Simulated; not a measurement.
# MgGeNH2Br: results and run times by method

MgGeNH2Br has 6 atoms, and is taken here as neutral and with spin multiplicity 1. A run at the r²SCAN-D4/def2-SVP level (106 basis functions) took 2.1 s, on 2 threads of an Arm Neoverse V2. Every run below took under ten seconds.

Neighbour distances include: Ge–Br 2.55 Å, Mg–Br 2.97 Å, Mg–Ge 2.45 Å, Ge–N 1.87 Å. Single points, computed with an electronic-structure code. Hardware for each run: 2 threads of an Arm Neoverse V2.

| Method | Basis | Energy (hartree) | Wall time | Notes |
| --- | --- | --- | --- | --- |
| r²SCAN-D4 | def2-SVP (106 functions) | −4906.47731 | 2.1 s | no search from other starts |
| HF | STO-3G (52 functions) | −4848.43216 | 0.26 s |  |

No ratio is drawn from the two times, since the runs differ in settings.

The r²SCAN-D4/def2-SVP run was launched with `dft run input.yaml --threads 2 --pin off --max-ram 4350MiB --events-out events.jsonl --progress --plain --runs-dir runs`.

Each time is the wall time of a single run on a shared host, where other jobs can slow it. The times of the program are those of a development build of December 2026. Unless noted, its times include a search for a lower state from other starts. The results hold for the settings shown, and need not be converged.
